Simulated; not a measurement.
# What PBE and CCSD(T) cost for C3H9Sc

C3H9Sc has 13 atoms, and is taken here as neutral and with spin multiplicity 3, which need not be its ground state. A run at the CCSD(T)/def2-SVP level (118 basis functions) took 1.7 min, on 2 threads of an Arm Neoverse V2. Every run below took under five minutes.

Neighbour distances: Sc–C 2.18 Å, C–H 1.11 Å. Single points, run with an electronic-structure code. Settings: def2-TZVP (192 functions); unrestricted; no search from other starts. Each one ran with 4 threads of an Intel Xeon at 2.5 GHz.

| Method | Energy (hartree) | Wall time | Notes |
| --- | --- | --- | --- |
| PBE-D4 | −879.95978 | 13 s | started from an earlier run |
| r²SCAN-D4 | −880.23956 | 20 s | started from an earlier run |
| PBE0-D4 | −880.00001 | 31 s |  |

No ratio to PBE-D4 is drawn for r²SCAN-D4 or PBE0-D4, because of different settings or a start from an earlier run.

Another geometry was used too. Neighbour distances: Sc–C 2.18 to 2.32 Å, C–H 1.10 to 1.11 Å. Single points, computed with an electronic-structure code. Settings: unrestricted. Each run used 2 threads of an Arm Neoverse V2.

| Method | Basis | Energy (hartree) | Correlation energy (hartree) | Wall time | Notes |
| --- | --- | --- | --- | --- | --- |
| MP2 | def2-TZVPP (283 functions) | −879.34937 | −0.81767 | 82 s | 8 frozen orbitals |
| CCSD(T) | def2-SVP (118 functions) | −879.03286 | −0.73330 | 1.7 min | 8 frozen orbitals |

No cost ratio is given, since the runs differ in settings. The T1 diagnostic reaches 0.055, so coupled cluster is less dependable here than usual.

The CCSD(T)/def2-SVP run was launched with `dft run input.yaml --threads 2 --pin off --max-ram 5220MiB --events-out events.jsonl --progress --plain --runs-dir runs`.

Times are wall-clock times, each measured once on a shared host, where other jobs can slow it. The program was a development build of December 2026, and later builds may differ in speed. Unless noted, its times include a search for a lower state from other starts. Results belong to these settings; their convergence is not shown here.
